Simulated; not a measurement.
# How long does PBE0 take for SnSiH8?

SnSiH8 has 10 atoms, and is taken here as neutral and with spin multiplicity 1. A geometry optimisation at the PBE0/def2-TZVP level (135 basis functions) finished in 15 s, on 4 threads of an Arm Neoverse V1. Every run below took under a minute.

Neighbour distances at the start: Sn–H 1.71 to 1.73 Å, Si–H 1.47 to 1.49 Å. No bond of normal length joins SnH4 and SiH4, which come within 1.88 Å. Geometry optimisation, computed with an electronic-structure code. Settings: def2-TZVP (135 functions); core potential. PBE0 took 15 s on 4 threads of an Arm Neoverse V1. Result: energy −508.42113 hartree, dipole 0.06 D.

Neighbour distances at the start: Sn–H 1.71 to 1.73 Å, Si–H 1.47 to 1.49 Å. No bond of normal length joins SnH4 and SiH4, which come within 1.88 Å. Geometry optimisation, computed with an electronic-structure code. Settings: def2-SVP (84 functions); core potential. r²SCAN-D4 took 25 s on 2 threads of an Intel Xeon Platinum 8488C (Sapphire Rapids). Result: energy −508.48263 hartree, dipole 0.03 D.

The PBE0/def2-TZVP run was launched with `dft run input.yaml --threads 4 --pin off --max-ram 5120MiB --backend cpu --events-out ev --progress --plain --runs-dir out`.

Each time is the wall time of a single run on a host shared with other jobs, which makes it rough. The program was a development build of December 2026, and later builds may differ in speed. Unless noted, its times include a search for a lower state from other starts. Results belong to these settings; their convergence is not shown here.
